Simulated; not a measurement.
# The cost of calculations on CuSn2

CuSn2 has 3 atoms, and is taken here as neutral and with spin multiplicity 2. A run at the CCSD(T)/def2-TZVP level (145 basis functions) finished in 61 s, on 4 threads of an Arm Neoverse V2, building on an earlier run.

Neighbour distances: Sn–Sn 2.71 Å, Cu–Sn 2.57 Å. Single points, computed with an electronic-structure code. Settings: def2-TZVP (145 functions); unrestricted; no search from other starts; core potential; started from an earlier run. Each run used 4 threads of an Arm Neoverse V2.

| Method | Energy (hartree) | Correlation energy (hartree) | Wall time | Notes |
| --- | --- | --- | --- | --- |
| PBE-D4 | −2068.93930 | – | 15 s |  |
| r²SCAN-D4 | −2069.31763 | – | 30 s |  |
| HSE06-D4 | −2068.93330 | – | 7.0 s |  |
| PBE0-D4 | −2068.93816 | – | 7.5 s |  |
| ωB97X-V | −2068.93999 | – | 20 s |  |
| RPA@PBE | −2066.93705 | −1.36096 | 12 s | 17 frozen orbitals |
| CCSD(T) | −2066.66550 | −1.00448 | 61 s | 17 frozen orbitals |

No ratio to PBE-D4 is drawn for the higher levels, because of different settings or a start from an earlier run. ⟨S²⟩ of the unrestricted determinant reaches 1.05, against 0.75 for a pure spin state.

The CCSD(T) run was launched with `dft run in.yaml --threads 4 --pin off --events-out ev --progress --plain --max-ram 3916MiB`.

Times are wall-clock times, each measured once on a shared host, where other jobs can slow it. The program was a development build of December 2026, and later builds may differ in speed. Results belong to these settings; their convergence is not shown here.
